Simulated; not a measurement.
# Lu4Y2O9: results and run times by method

The system is a crystal of composition Lu4Y2O9. A run at the HSE06 level (15 atoms, 4×4×2 k mesh) finished in 2.1 min, on one NVIDIA H100 GPU and 2 threads of an AMD EPYC 7R13 (Zen 3). Every run below took under five minutes.

Cell: 15 atoms, space group Cm, edges of 7.114, 7.114 and 8.470 Å, angles of 99.9°, 99.9° and 27.8°, 13.13 Å³ per atom. Single points with forces, stress and bands on a path, computed with an electronic-structure code. Settings: no spin polarisation. Each one ran with one NVIDIA H100 GPU and 2 threads of an AMD EPYC 7R13 (Zen 3).

| Method | Basis | k mesh | Gap (eV) | Pressure (GPa) | Largest force (eV/Å) | Wall time | Notes |
| --- | --- | --- | --- | --- | --- | --- | --- |
| PBE | PAW, 420 eV | 8×8×4 | 3.97 | 3.7 | 0.096 | 18 s | also fields on a grid |
| r²SCAN | PAW, 500 eV | 8×8×4 | 4.46 | 0.0 | 0.002 | 22 s | also fields on a grid |
| HSE06 | PAW, 420 eV | 4×4×2 | 5.64 | 0.6 | 0.163 | 2.1 min |  |
| PBE0 | PAW, 420 eV | 4×4×2 | 6.39 | 0.7 | 0.160 | 2.0 min | also fields on a grid |

No ratio to PBE is drawn for r²SCAN, HSE06 or PBE0, since the runs differ in settings.

Starting cell: 15 atoms, space group Cm, edges of 7.188, 7.188 and 8.533 Å, angles of 100.1°, 100.1° and 27.7°, 13.45 Å³ per atom. Relaxation of cell and atoms, run with an electronic-structure code. Settings: plane waves to 500 eV with PAW; an 8×8×4 k mesh; no spin polarisation. r²SCAN took 69 s on one NVIDIA H100 GPU and 2 threads of an AMD EPYC 7R13 (Zen 3). Result: relaxed volume 13.13 Å³/atom, gap 4.46 eV.

Each time is the wall time of a single run on a host shared with other jobs, which makes it rough. Other jobs may have used the GPU too. The times of the program are those of a development build of December 2026. Gaps are read on the k mesh, which can miss the band edges. The results hold for the settings shown, and need not be converged.
